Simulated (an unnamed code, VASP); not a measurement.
# In11Ga5As16: results and run times by method

The system is a periodic cell of composition In11Ga5As16. A run at the HSE06 level (64 atoms, 1×1×1 k mesh) took 76 s in the unnamed code, on one NVIDIA GB300 GPU and 8 threads of an Arm Neoverse V2.

Cell: 64 atoms, space group P1, edges of 11.921 Å, angles of 90°, 26.47 Å³ per atom. Single point with forces, populations and analysis of states, run with the unnamed code. Settings: plane waves to 420 eV with PAW; a 1×1×1 k mesh; no spin polarisation. HSE06 took 76 s on one NVIDIA GB300 GPU and 8 threads of an Arm Neoverse V2. Result: gap 0.63 eV, largest force 0.089 eV/Å.

The cell is the same as above. Single point with forces, stress and fields on a grid, run with VASP 6.6.1. Settings: plane waves to 520 eV with PAW (As, Ga_d, In_d); a 1×1×1 shifted k mesh; no spin polarisation; PBEsol. Result: gap 1.38 eV, pressure 0.1 GPa, largest force 0.039 eV/Å.

A busy host probably lengthened the run of PBEsol.

Each time is the wall time of a single run on a shared host, where other jobs can slow it. Other jobs may have used the GPU too. The unnamed code was a development build of December 2026, and later builds may differ in speed. Gaps are read on the k mesh, which can miss the band edges. The results hold for the settings shown, and need not be converged.
